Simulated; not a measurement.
# Timings for C4H10B2O: HF and r²SCAN

C4H10B2O (SMILES BC1(B)CCCO1) has 17 atoms, and is taken here as neutral and with spin multiplicity 1. A run at the r²SCAN-D4/def2-SVP level (148 basis functions) finished in 8.1 s, on 2 threads of an Intel Xeon at 2.5 GHz (Skylake/Cascade Lake). Every run below took under ten seconds.

Neighbour distances include: C–O 1.41 to 1.44 Å, C–C 1.53 to 1.55 Å, B–C 1.57 to 1.59 Å, C–H 1.09 to 1.10 Å. Single points, run with an electronic-structure code. Hardware for each run: 2 threads of an Intel Xeon at 2.5 GHz (Skylake/Cascade Lake).
- r²SCAN-D4 (def2-SVP, 148 functions; no search from other starts): 8.1 s; energy −282.90479 hartree, HOMO–LUMO gap 2.40 eV
- HF (STO-3G, 45 functions): 1.2 s; energy −278.02444 hartree

No ratio is drawn from the two times, since the runs differ in settings.

The r²SCAN-D4/def2-SVP run was launched with `dft run input.yaml --threads 2 --pin off --max-ram 5220MiB --events-out events.jsonl --progress --plain --runs-dir runs`.

Each time is the wall time of a single run on a host shared with other jobs, which makes it rough. The times of the program are those of a development build of December 2026. Unless noted, its times include a search for a lower state from other starts. Results belong to these settings; their convergence is not shown here.
